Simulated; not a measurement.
C4H5ClSSi at 2 levels of theory: results, times and hardware

C4H5ClSSi (SMILES SC1=CC=C(Cl)[SiH2]1) has 12 atoms, and is taken here as neutral and with spin multiplicity 1. A run at the r²SCAN-D4/def2-SVP level (135 basis functions) needed 2.3 s, on 2 threads of an Intel Xeon Platinum 8488C (Sapphire Rapids).

Neighbour distances include: C–Cl 1.72 Å, C–S 1.75 Å, Si–C 1.89 to 1.90 Å, C–C 1.34 to 1.45 Å. Single points, computed with an electronic-structure code. Each one ran with 2 threads of an Intel Xeon Platinum 8488C (Sapphire Rapids).

Method     Basis                     Energy (hartree)  HOMO–LUMO gap (eV)  Wall time  Notes
r²SCAN-D4  def2-SVP (135 functions)  −1302.63179       2.62                2.3 s      no search from other starts
HF         STO-3G (52 functions)     −1285.84689       –                   0.32 s

No ratio is drawn from the two times, since the runs differ in settings.

The r²SCAN-D4/def2-SVP run was launched with:
    dft run input.yaml --threads 2 --pin off --max-ram 5220MiB --events-out events.jsonl --progress --plain --runs-dir runs

Times are wall-clock times, each measured once on a shared host, where other jobs can slow it. The times of the program are those of a development build of December 2026. Unless noted, its times include a search for a lower state from other starts. The results hold for the settings shown, and need not be converged.
